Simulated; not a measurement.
# What PBE and CCSD(T) cost for SiH2S

SiH2S has 4 atoms, and is taken here as neutral and with spin multiplicity 1. A run at the CCSD(T)/def2-TZVPP level (112 basis functions) finished in 2.5 s, on 2 threads of an Arm Neoverse V1. Every run below took under ten seconds.

Neighbour distances: Si–S 2.05 Å, S–H 1.38 Å. Single points, run with an electronic-structure code. Settings: def2-TZVPP (112 functions). Hardware for each run: 2 threads of an Arm Neoverse V1.
- PBE-D4: 0.65 s; energy −688.47635 hartree
- r²SCAN-D4: 1.6 s; energy −688.73199 hartree
- B3LYP-D4: 0.90 s; energy −688.83342 hartree
- PBE0-D4: 0.90 s; energy −688.52824 hartree, HOMO–LUMO gap 2.60 eV
- ωB97M-V: 3.1 s; energy −688.73925 hartree
- CCSD(T) (10 frozen orbitals): 2.5 s; energy −687.86188 hartree, correlation energy −0.34719 hartree

With matching settings and hardware, ωB97M-V took about 1.9 times as long as r²SCAN-D4, and CCSD(T) about 1.5 times. No ratio to r²SCAN-D4 is drawn for B3LYP-D4 or PBE0-D4, because of a very short run.

The CCSD(T) run was launched with `dft run in.yaml --threads 2 --pin off --events-out ev --progress --plain --max-ram 4352MiB`.

Each time is the wall time of a single run on a host shared with other jobs, which makes it rough. The program was a development build of December 2026, and later builds may differ in speed. Unless noted, its times include a search for a lower state from other starts. The results hold for the settings shown, and need not be converged.
